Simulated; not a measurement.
# What PBE and CCSD(T) cost for CH5AlGeO

CH5AlGeO has 9 atoms, and is taken here with a charge of +1 and with spin multiplicity 2. A run at the CCSD(T)/cc-pVDZ level (98 basis functions) finished in 3.2 min, on 1 thread of an Arm Neoverse V2. Every run below took under five minutes.

Neighbour distances include: Al–Ge 2.48 Å, Ge–C 2.01 Å, C–O 1.20 Å, Ge–H 1.54 to 1.55 Å. Single points, run with an electronic-structure code. Settings: cc-pVDZ (98 functions); unrestricted. Each one ran with 1 thread of an Arm Neoverse V2.

| Method | Energy (hartree) | Correlation energy (hartree) | Wall time | Notes |
| --- | --- | --- | --- | --- |
| PBE | −2434.79327 | – | 24 s |  |
| revPBE | −2435.14167 | – | 24 s |  |
| r²SCAN | −2435.27805 | – | 60 s |  |
| HF | −2432.56660 | – | 13 s |  |
| B3LYP | −2435.44581 | – | 30 s |  |
| PBE0 | −2434.86795 | – | 33 s |  |
| MP2 | −2433.01521 | −0.44861 | 12 s | 16 frozen orbitals |
| CCSD(T) | −2433.09776 | −0.53116 | 3.2 min | 16 frozen orbitals |

No ratio to PBE is drawn for the higher levels, because of different settings or searches for a lower state. MP2 gives 84 % of the correlation energy of CCSD(T).

The CCSD(T) run was launched with `dft run input.yaml --threads 1 --pin off --max-ram 2610MiB --events-out events.jsonl --progress --plain --runs-dir runs`.

Times are wall-clock times, each measured once on a shared host, where other jobs can slow it. The times of the program are those of a development build of December 2026. Unless noted, its times include a search for a lower state from other starts. The results hold for the settings shown, and need not be converged.
